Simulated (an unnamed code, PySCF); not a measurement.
# The cost of calculations on C5H5F3N2

C5H5F3N2 (SMILES Cc1cc(C(F)(F)F)[nH]n1) has 15 atoms, and is taken here as neutral and with spin multiplicity 1. A run at the CCSD(T)/def2-SVP level (165 basis functions) took 4.2 min in the unnamed code, on 2 threads of an Intel Xeon at 2.5 GHz (Skylake/Cascade Lake).

Neighbour distances include: C–F 1.34 to 1.35 Å, N–N 1.33 Å, C–N 1.34 to 1.36 Å, C–C 1.38 to 1.50 Å. Single points, computed with the unnamed code. Each run used 2 threads of an Intel Xeon at 2.5 GHz (Skylake/Cascade Lake).

| Method | Basis | Energy (hartree) | Correlation energy (hartree) | Wall time | Notes |
| --- | --- | --- | --- | --- | --- |
| MP2 | def2-TZVPP (380 functions) | −601.64353 | −1.94841 | 60 s | 10 frozen orbitals |
| CCSD(T) | def2-SVP (165 functions) | −600.61238 | −1.62848 | 4.2 min | 10 frozen orbitals |

No cost ratio is given, since the runs differ in settings.

Another geometry was used too. Neighbour distances include: C–F 1.34 to 1.35 Å, N–N 1.32 Å, C–N 1.32 to 1.36 Å, C–C 1.38 to 1.48 Å. NMR calculation with field gradients and fields on a grid, run with PySCF 2.14.0 (with in-house routines). Settings: pcSseg-1 (195 functions); density fitting; PBE0. Result: mean C shielding 77.0 ppm, mean H shielding 26.97 ppm, HOMO–LUMO gap 7.30 eV.

Another geometry was used too. Neighbour distances include: C–F 1.34 to 1.35 Å, N–N 1.32 Å, C–N 1.32 to 1.36 Å, C–C 1.38 to 1.49 Å. Single point, computed with the unnamed code. Settings: def2-SVP (165 functions); no search from other starts. r²SCAN-D4 took 8.4 s on 2 threads of an Intel Xeon at 2.5 GHz (Skylake/Cascade Lake). Result: energy −601.82864 hartree, HOMO–LUMO gap 5.57 eV.

The CCSD(T)/def2-SVP run was launched with `dft run input.yaml --threads 2 --pin off --max-ram 5220MiB --events-out events.jsonl --progress --plain --runs-dir runs`.

Times are wall-clock times, each measured once on a shared host, where other jobs can slow it. The times of the unnamed code are those of a development build of December 2026. Unless noted, its times include a search for a lower state from other starts. Results belong to these settings; their convergence is not shown here.
